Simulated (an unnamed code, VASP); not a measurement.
# Zn12S12O at 3 levels of theory: results, times and hardware

The system is a supercell of composition Zn12S12O with a charge of −1 per cell. A run at the HSE06 level (25 atoms, 1×1×1 shifted k mesh) finished in 21 s in the unnamed code, on one NVIDIA H100 GPU and 4 threads of an AMD EPYC 7R13 (Zen 3).

Cell: 25 atoms, edges of 7.575, 7.575 and 11.362 Å, angles of 60°, 18.44 Å³ per atom. Single points with forces, populations and analysis of states, computed with the unnamed code. Settings: a 1×1×1 shifted k mesh; spin-polarised; symmetry off.

| Method | Basis | Gap (eV) | Largest force (eV/Å) | Net moment (μB) | Wall time | Hardware |
| --- | --- | --- | --- | --- | --- | --- |
| r²SCAN | PAW, 500 eV | 0.62 | 0.129 | 1.00 | 41 s | 4 threads, AMD EPYC 7R13 (Zen 3) |
| HSE06 | PAW, 420 eV | 1.45 | 0.446 | 1.00 | 21 s | 1 × NVIDIA H100 + 4 threads, AMD EPYC 7R13 (Zen 3) |

No cost ratio is given, since the runs differ in hardware and settings. At one k point in this cell, the results of HSE06 may be off.

The cell is the same as above. Single point with forces, stress and populations, run with VASP 6.6.1. Settings: plane waves to 520 eV with PAW (O, S, Zn); a 1×1×1 shifted k mesh; spin-polarised; symmetry off. PBEsol result: largest force 0.063 eV/Å, net moment 0.98 μB.

A busy host probably lengthened the run of PBEsol.

The HSE06 run was launched with `dft run in.yaml --threads 4 --pin off --max-ram 61750MiB --runs-dir r --events-out ev --progress --plain --backend cuda --devices 0, --max-vram 37GiB`.

Times are wall-clock times, each measured once on a shared host, where other jobs can slow it. Other jobs may have used the GPU too. The unnamed code was a development build of December 2026, and later builds may differ in speed. With spin, its times can include a search for a lower state. Gaps lie between the cell's highest filled and lowest empty level on the k mesh. The 1×1×1 mesh is coarse, and a denser one would cost more. The results hold for the settings shown, and need not be converged.
